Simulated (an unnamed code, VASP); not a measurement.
# B2O: results and run times by method

The system is a crystal of composition B2O, run at the PBE0 level (6 atoms, 8×8×2 k mesh) in the unnamed code, on 4 threads of an Arm Neoverse V1.

Starting cell: 6 atoms, space group P-3m1, edges of 2.879, 2.879 and 7.052 Å, angles of 90°, 90° and 120°, 8.44 Å³ per atom. Relaxations of cell and atoms, computed with VASP 6.6.1. Settings: plane waves to 600 eV with PAW (B, O); no spin polarisation.
- PBE-D3(BJ) (12×12×4 mesh): 12 min with 1 MPI rank on an Intel Xeon; relaxed volume 8.52 Å³/atom, no gap
- PBEsol (12×12×4 mesh): 13 min with 1 MPI rank on an AMD EPYC 9R45 (Zen 5); relaxed volume 8.45 Å³/atom, no gap
- r²SCAN (11×11×4 mesh): 56 min with 1 MPI rank on an AMD EPYC (Zen 5); relaxed volume 8.83 Å³/atom, no gap

No ratio to PBE-D3(BJ) is drawn for r²SCAN, since the runs differ in hardware and settings. The time of r²SCAN includes a first step with PBE, which took 28 s.

Another cell: 6 atoms, space group P-3m1, edges of 2.537, 2.537 and 9.080 Å, angles of 90°, 90° and 120°, 8.44 Å³ per atom. Single points with forces, stress, populations and fields on a grid, computed with the unnamed code. Settings: plane waves to 420 eV with PAW; an 8×8×2 k mesh; no spin polarisation. Each run used 4 threads of an Arm Neoverse V1.
- PBE: no gap, pressure 5.9 GPa, largest force 0.230 eV/Å
- PBE0 (also DOS): no gap, pressure 1.1 GPa, largest force 0.445 eV/Å

The PBE0 run was launched with `dft run input.yaml --threads 4 --pin off --max-ram 8192MiB --backend cpu --events-out ev --progress --plain --runs-dir out`.

Each time is the wall time of a single run on a shared host, where other jobs can slow it. The unnamed code was a development build of December 2026. The results hold for the settings shown, and need not be converged.
